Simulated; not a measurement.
# The cost of calculations on GeSiAsH5

GeSiAsH5 has 8 atoms, and is taken here as neutral and with spin multiplicity 1. A run at the r²SCAN-D4/def2-SVP level (107 basis functions) finished in 0.94 s, on 2 threads of an Intel Xeon 6975P-C (Granite Rapids). Every run below took under ten seconds.

Neighbour distances include: Ge–As 2.45 Å, Si–As 2.33 Å, As–H 1.50 Å, Ge–H 1.67 Å. No bond of normal length joins GeSiAsH3, H and H, which come within 0.90 Å. Single points, run with an electronic-structure code. Hardware for each run: 2 threads of an Intel Xeon 6975P-C (Granite Rapids).
- r²SCAN-D4 (def2-SVP, 107 functions; no search from other starts): 0.94 s; energy −4604.59651 hartree, HOMO–LUMO gap 2.13 eV
- HF (STO-3G, 50 functions): 0.20 s; energy −4549.36589 hartree

No cost ratio is given, since the runs differ in settings.

The r²SCAN-D4/def2-SVP run was launched with `dft run input.yaml --threads 2 --pin off --max-ram 4350MiB --events-out events.jsonl --progress --plain --runs-dir runs`.

Times are wall-clock times, each measured once on a host shared with other jobs, which makes it rough. The times of the program are those of a development build of December 2026. Unless noted, its times include a search for a lower state from other starts. Results belong to these settings; their convergence is not shown here.
